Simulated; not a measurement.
# TiH3OCl3 at 2 levels of theory: results, times and hardware

TiH3OCl3 has 8 atoms, and is taken here as neutral and with spin multiplicity 1. A geometry optimisation at the B3LYP-D4/def2-SVP level (114 basis functions) took 67 s, on 2 threads of an Arm Neoverse V2. Every run below took under five minutes.

Neighbour distances at the start: Ti–Cl 2.15 to 2.17 Å, Ti–H 1.86 Å, O–H 0.97 Å. No bond of normal length joins TiHCl3 and H2O, which come within 1.93 Å. Geometry optimisation, computed with an electronic-structure code. Settings: def2-SVP (114 functions). B3LYP-D4 took 67 s on 2 threads of an Arm Neoverse V2. Result: energy −2306.76412 hartree, dipole 4.53 D.

Neighbour distances at the start: Ti–Cl 2.18 to 2.20 Å, Ti–H 1.67 Å, O–H 0.95 to 0.97 Å. No bond of normal length joins TiHCl3 and H2O, which come within 1.87 Å. Geometry optimisation, run with an electronic-structure code. Settings: def2-SVP (114 functions). HF took 66 s on 2 threads of an Arm Neoverse V1. Result: energy −2303.08388 hartree, dipole 5.41 D.

The B3LYP-D4 run was launched with `dft run input.yaml --threads 2 --pin off --max-ram 3072MiB --backend cpu --events-out ev --progress --plain --runs-dir out`.

Times are wall-clock times, each measured once on a host shared with other jobs, which makes it rough. The program was a development build of December 2026, and later builds may differ in speed. Unless noted, its times include a search for a lower state from other starts. The results hold for the settings shown, and need not be converged.
